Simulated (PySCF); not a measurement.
# The cost of calculations on C9H16OSi

C9H16OSi (SMILES C=C[Si](C=C)(C=C)OC(C)C) has 27 atoms, and is taken here as neutral and with spin multiplicity 1. An NMR calculation at the B3LYP/pcSseg-1 level (274 basis functions) needed 27 s in PySCF, on 2 threads of an AMD EPYC 9R45 (Zen 5).

Neighbour distances include: Si–O 1.67 Å, Si–C 1.86 to 1.88 Å, C–O 1.42 Å, C–C 1.34 to 1.52 Å. NMR calculations, run with PySCF 2.14.0 (with in-house routines). Settings: pcSseg-1 (274 functions); density fitting. Each one ran with 2 threads of an AMD EPYC 9R45 (Zen 5).
- B3LYP: 27 s; mean C shielding 69.5 ppm, mean H shielding 27.21 ppm, HOMO–LUMO gap 6.49 eV
- PBE0 (also field gradients and fields on a grid): 42 s; mean C shielding 74.8 ppm, mean H shielding 27.03 ppm, HOMO–LUMO gap 6.93 eV

No ratio is drawn from the two times, since the runs differ in settings.

Times are wall-clock times, each measured once on a host shared with other jobs, which makes it rough. Results belong to these settings; their convergence is not shown here.
